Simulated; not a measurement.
# Timings for SiNH2OCl3: r²SCAN, CCSD(T) and more

SiNH2OCl3 (SMILES ON[Si](Cl)(Cl)Cl) has 8 atoms, and is taken here as neutral and with spin multiplicity 1. A run at the CCSD(T)/def2-SVP level (110 basis functions) needed 6.0 s, on 2 threads of an Intel Xeon 6975P-C (Granite Rapids). Every run below took under ten seconds.

Neighbour distances include: Si–Cl 2.05 Å, Si–N 1.72 Å, N–O 1.42 Å, O–H 0.97 Å. Single points, run with an electronic-structure code. Hardware for each run: 2 threads of an Intel Xeon 6975P-C (Granite Rapids).

| Method | Basis | Energy (hartree) | Correlation energy (hartree) | Wall time | Notes |
| --- | --- | --- | --- | --- | --- |
| MP2 | def2-TZVPP (258 functions) | −1799.26850 | −1.12627 | 4.8 s | 22 frozen orbitals |
| CCSD(T) | def2-SVP (110 functions) | −1798.30543 | −0.90960 | 6.0 s | 22 frozen orbitals |

No cost ratio is given, since the runs differ in settings.

Another geometry was used too. Neighbour distances include: Si–Cl 2.01 Å, Si–N 1.73 Å, N–O 1.42 Å, O–H 0.97 Å. Single point, run with an electronic-structure code. Settings: def2-SVP (110 functions); no search from other starts. r²SCAN-D4 took 1.1 s on 2 threads of an Intel Xeon 6975P-C (Granite Rapids). Result: energy −1800.59151 hartree, HOMO–LUMO gap 6.18 eV.

The CCSD(T)/def2-SVP run was launched with `dft run input.yaml --threads 2 --pin off --max-ram 4350MiB --events-out events.jsonl --progress --plain --runs-dir runs`.

Each time is the wall time of a single run on a shared host, where other jobs can slow it. The program was a development build of December 2026, and later builds may differ in speed. Unless noted, its times include a search for a lower state from other starts. The results hold for the settings shown, and need not be converged.
